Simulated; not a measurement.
# The cost of calculations on C2H5BrOSi

C2H5BrOSi has 10 atoms, and is taken here as neutral and with spin multiplicity 1. A run at the CCSD(T)/def2-TZVPP level (253 basis functions) needed 3.9 min, on 4 threads of an Arm Neoverse V2. Every run below took under five minutes.

Neighbour distances include: C–Br 1.93 Å, Si–O 1.67 Å, Si–C 1.88 to 2.29 Å, C–O 1.44 Å. Single points, computed with an electronic-structure code. Each run used 4 threads of an Arm Neoverse V2.

| Method | Basis | Energy (hartree) | Correlation energy (hartree) | HOMO–LUMO gap (eV) | Dipole (D) | Wall time | Notes |
| --- | --- | --- | --- | --- | --- | --- | --- |
| PBE-D4 | def2-TZVPP (253 functions) | −3017.45540 | – | 5.01 | 1.24 | 2.7 s | also forces |
| r²SCAN-D4 | def2-TZVPP (253 functions) | −3018.04599 | – | 5.54 | 1.32 | 6.0 s | also forces |
| B3LYP-D4 | def2-TZVPP (253 functions) | −3018.23537 | – | 6.71 | 1.31 | 6.0 s | also forces |
| PBE0-D4 | def2-TZVPP (253 functions) | −3017.58309 | – | 7.15 | – | 3.7 s |  |
| ωB97X-V | def2-TZVPP (253 functions) | −3017.84513 | – | 11.53 | – | 9.5 s |  |
| B2PLYP | def2-TZVPP (253 functions) | −3017.54556 | – | – | – | 7.0 s | 17 frozen orbitals |
| MP2 | def2-QZVPP (480 functions) | −3016.33395 | −1.33012 | – | – | 30 s | 17 frozen orbitals |
| CCSD(T) | def2-TZVPP (253 functions) | −3015.97460 | −1.03645 | – | – | 3.9 min | 17 frozen orbitals |

At the same numerical settings on the same kind of machine, r²SCAN-D4/def2-TZVPP took about 2.2 times as long as PBE-D4/def2-TZVPP, and B3LYP-D4/def2-TZVPP about 2.2 times. No ratio to PBE-D4/def2-TZVPP is drawn for the other higher levels, since the runs differ in settings.

The CCSD(T)/def2-TZVPP run was launched with `dft run in.yaml --threads 4 --pin off --events-out ev --progress --plain --max-ram 10444MiB`.

Each time is the wall time of a single run on a host shared with other jobs, which makes it rough. The times of the program are those of a development build of December 2026. Unless noted, its times include a search for a lower state from other starts. The results hold for the settings shown, and need not be converged.
